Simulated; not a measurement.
# Timings for CNSe2: r²SCAN, CCSD(T) and more

CNSe2 (SMILES N#C[Se][Se-]) has 4 atoms, and is taken here with a charge of −1 and with spin multiplicity 1. A run at the CCSD(T)/def2-SVPD level (122 basis functions) took 41 s, on 2 threads of an Intel Xeon at 2.5 GHz (Skylake/Cascade Lake). Every run below took under a minute.

Neighbour distances: Se–Se 2.34 Å, C–Se 1.85 Å, C–N 1.17 Å. Single points, run with an electronic-structure code. Each run used 2 threads of an Intel Xeon at 2.5 GHz (Skylake/Cascade Lake).
- PBE0 (def2-TZVPD, 188 functions; also forces): 12 s; energy −4895.39630 hartree, HOMO–LUMO gap 3.53 eV
- MP2 (def2-TZVPPD, 188 functions; 20 frozen orbitals): 15 s; energy −4892.97972 hartree, correlation energy −0.87986 hartree
- CCSD(T) (def2-SVPD, 122 functions; 20 frozen orbitals): 41 s; energy −4892.20032 hartree, correlation energy −0.80171 hartree

No ratio to PBE0/def2-TZVPD is drawn for MP2/def2-TZVPPD or CCSD(T)/def2-SVPD, since the runs differ in settings.

Another geometry was used too. Neighbour distances: Se–Se 2.28 Å, C–Se 1.81 Å, C–N 1.15 Å. Single point, computed with an electronic-structure code. Settings: def2-SVPD (122 functions); no search from other starts. r²SCAN-D4 took 3.6 s on 2 threads of an Intel Xeon at 2.5 GHz (Skylake/Cascade Lake). Result: energy −4895.31959 hartree, HOMO–LUMO gap 2.25 eV.

The CCSD(T)/def2-SVPD run was launched with `dft run input.yaml --threads 2 --pin off --max-ram 4350MiB --events-out events.jsonl --progress --plain --runs-dir runs`.

Each time is the wall time of a single run on a shared host, where other jobs can slow it. The program was a development build of December 2026, and later builds may differ in speed. Unless noted, its times include a search for a lower state from other starts. The results hold for the settings shown, and need not be converged.
